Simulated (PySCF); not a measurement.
# C6H7N2O at 2 levels of theory: results, times and hardware

C6H7N2O (SMILES N#CCCC(=C=[N-])CO) has 16 atoms, and is taken here with a charge of −1 and with spin multiplicity 1. An NMR calculation at the PBE0/pcSseg-1 level (188 basis functions) finished in 21 s in PySCF, on 1 thread of an Arm Neoverse V2. Every run below took under a minute.

Neighbour distances include: C–O 1.46 Å, C–N 1.16 to 1.18 Å, C–C 1.39 to 1.55 Å, O–H 0.96 Å. NMR calculation, run with PySCF 2.14.0 (with in-house routines). Settings: pcSseg-1 (188 functions); density fitting. PBE0 took 21 s on 1 thread of an Arm Neoverse V2. Result: mean C shielding 112.5 ppm, mean H shielding 29.14 ppm, HOMO–LUMO gap 4.45 eV.

The geometry is the same as above. Single point, computed with PySCF 2.14.0 (with in-house routines). Settings: ma-def2-SVP (197 functions); density fitting; continuum solvent, water. ωB97X-D3(BJ) took 13 s on 1 thread of an Arm Neoverse V2. Result: energy −417.52801 hartree, HOMO–LUMO gap 8.34 eV.

Each time is the wall time of a single run on a host shared with other jobs, which makes it rough. Results belong to these settings; their convergence is not shown here.
